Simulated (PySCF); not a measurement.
# C4H9OP2: results and run times by method

C4H9OP2 (SMILES CP(C#C[PH3+])CO) has 16 atoms, and is taken here with a charge of +1 and with spin multiplicity 1. An NMR calculation at the PBE0/pcSseg-1 level (178 basis functions) finished in 37 s in PySCF, on 1 thread of an Arm Neoverse N1. Every run below took under a minute.

Neighbour distances include: C–P 1.69 to 1.90 Å, C–O 1.38 Å, C–C 1.23 Å, P–H 1.41 Å. NMR calculations, run with PySCF 2.14.0 (with in-house routines). Settings: pcSseg-1 (178 functions); density fitting. Hardware for each run: 1 thread of an Arm Neoverse N1.

| Method | Mean C shielding (ppm) | Mean H shielding (ppm) | HOMO–LUMO gap (eV) | Wall time | Notes |
| --- | --- | --- | --- | --- | --- |
| CAM-B3LYP | 106.6 | 27.46 | 7.03 | 49 s |  |
| PBE0 | 110.3 | 27.27 | 5.19 | 37 s | continuum solvent, chloroform |

No ratio is drawn from the two times, since the runs differ in settings.

Each time is the wall time of a single run on a shared host, where other jobs can slow it. Results belong to these settings; their convergence is not shown here.
